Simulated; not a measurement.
# The cost of calculations on Hf32HO63Cl

The system is a supercell of composition Hf32HO63Cl with a charge of +1 per cell. A run at the HSE06 level (97 atoms, 1×1×1 shifted k mesh) needed 1.7 min, on one NVIDIA GB200 GPU and 8 threads of an Arm Neoverse V2. Every run below took under five minutes.

Cell: 97 atoms, edges of 10.192, 10.353 and 10.541 Å, angles of 90°, 99.6° and 90°, 11.31 Å³ per atom. Single points with forces, populations and analysis of states, run with an electronic-structure code. Settings: a 1×1×1 shifted k mesh; spin-polarised; symmetry off. Each run used one NVIDIA GB200 GPU and 8 threads of an Arm Neoverse V2.

| Method | Basis | Gap (eV) | Largest force (eV/Å) | Net moment (μB) | Wall time |
| --- | --- | --- | --- | --- | --- |
| r²SCAN | PAW, 500 eV | 2.05 | 0.139 | 1.00 | 10 s |
| HSE06 | PAW, 420 eV | 2.82 | 0.196 | 1.00 | 1.7 min |

No ratio is drawn from the two times, since the runs differ in settings.

The HSE06 run was launched with `dft run in.yaml --threads 8 --pin off --max-ram 118750MiB --runs-dir r --events-out ev --progress --plain --backend cuda --devices 0, --max-vram 170GiB`.

Times are wall-clock times, each measured once on a host shared with other jobs, which makes it rough. Other jobs may have used the GPU too. The program was a development build of December 2026, and later builds may differ in speed. With spin, its times can include a search for a lower state. Gaps lie between the cell's highest filled and lowest empty level on the k mesh. The results hold for the settings shown, and need not be converged.
